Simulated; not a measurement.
CH5NOSSi at 8 levels of theory: results, times and hardware

CH5NOSSi (SMILES O[SiH]1NCS1) has 10 atoms, and is taken here as neutral and with spin multiplicity 1. A run at the CCSD(T)/def2-TZVPP level (247 basis functions) needed 96 s, on 4 threads of an Arm Neoverse V2. Every run below took under five minutes.

Neighbour distances include: Si–S 2.13 Å, Si–O 1.63 Å, C–S 1.85 Å, Si–N 1.71 Å. Single points, computed with an electronic-structure code. Each one ran with 4 threads of an Arm Neoverse V2.

Method     Basis                       Energy (hartree)  Correlation energy (hartree)  HOMO–LUMO gap (eV)  Dipole (D)  Wall time  Notes
PBE-D4     def2-TZVPP (247 functions)  −858.45077        –                             5.06                2.44        2.1 s      also forces
r²SCAN-D4  def2-TZVPP (247 functions)  −858.82009        –                             5.62                2.51        3.9 s      also forces
PBE0-D4    def2-TZVPP (247 functions)  −858.51907        –                             7.25                –           2.3 s
ωB97M-V    def2-TZVPP (247 functions)  −858.86212        –                             11.21               2.43        9.0 s      also forces
ωB97X-V    def2-TZVPP (247 functions)  −858.80191        –                             11.71               –           6.5 s
B2PLYP     def2-TZVPP (247 functions)  −858.58748        –                             –                   –           4.2 s      13 frozen orbitals
MP2        def2-QZVPP (461 functions)  −857.74709        −0.97592                      –                   –           15 s       13 frozen orbitals
CCSD(T)    def2-TZVPP (247 functions)  −857.72364        −0.98123                      –                   –           96 s       13 frozen orbitals

At the same numerical settings on the same kind of machine, r²SCAN-D4/def2-TZVPP took about 1.9 times as long as PBE-D4/def2-TZVPP, and ωB97M-V/def2-TZVPP about 4.4 times. No ratio to PBE-D4/def2-TZVPP is drawn for the other higher levels, since the runs differ in settings.

The CCSD(T)/def2-TZVPP run was launched with:
    dft run in.yaml --threads 4 --pin off --events-out ev --progress --plain --max-ram 10444MiB

Each time is the wall time of a single run on a host shared with other jobs, which makes it rough. The program was a development build of December 2026, and later builds may differ in speed. Unless noted, its times include a search for a lower state from other starts. Results belong to these settings; their convergence is not shown here.
